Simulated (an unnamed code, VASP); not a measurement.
# What r²SCAN cost for Cs2PdCl4

The system is a crystal of composition Cs2PdCl4. A relaxation of cell and atoms at the r²SCAN+rVV10 level (7 atoms, 4×4×6 k mesh) needed 2.6 h in VASP, with 1 MPI rank on an Intel Xeon.

Starting cell: 7 atoms, space group Cmmm, edges of 8.127, 8.127 and 4.196 Å, angles of 90°, 90° and 101.2°, 38.83 Å³ per atom. Relaxation of cell and atoms, computed with VASP 6.6.1. Settings: plane waves to 550 eV with PAW (Cl, Cs_sv, Pd); a 4×4×6 k mesh; no spin polarisation. r²SCAN+rVV10 took 2.6 h with 1 MPI rank on an Intel Xeon. Result: relaxed volume 39.60 Å³/atom, no gap.

The time of r²SCAN+rVV10 includes a first relaxation with PBE, which took 31 min.

Starting cell: 7 atoms, space group Cmmm, edges of 7.871, 7.871 and 4.515 Å, angles of 90°, 90° and 109.6°, 37.65 Å³ per atom. Relaxation of cell and atoms, run with the unnamed code. Settings: plane waves to 420 eV with PAW; a 4×4×6 k mesh; no spin polarisation; PBEsol. Result: relaxed volume 38.83 Å³/atom, gap 0.04 eV.

Each step of the r²SCAN+rVV10 run was launched with `mpirun -np 1 vasp_std > vasp.out`.

Each time is the wall time of a single run on a shared host, where other jobs can slow it. The unnamed code was a development build of December 2026. Gaps are read on the k mesh, which can miss the band edges. Results belong to these settings; their convergence is not shown here.
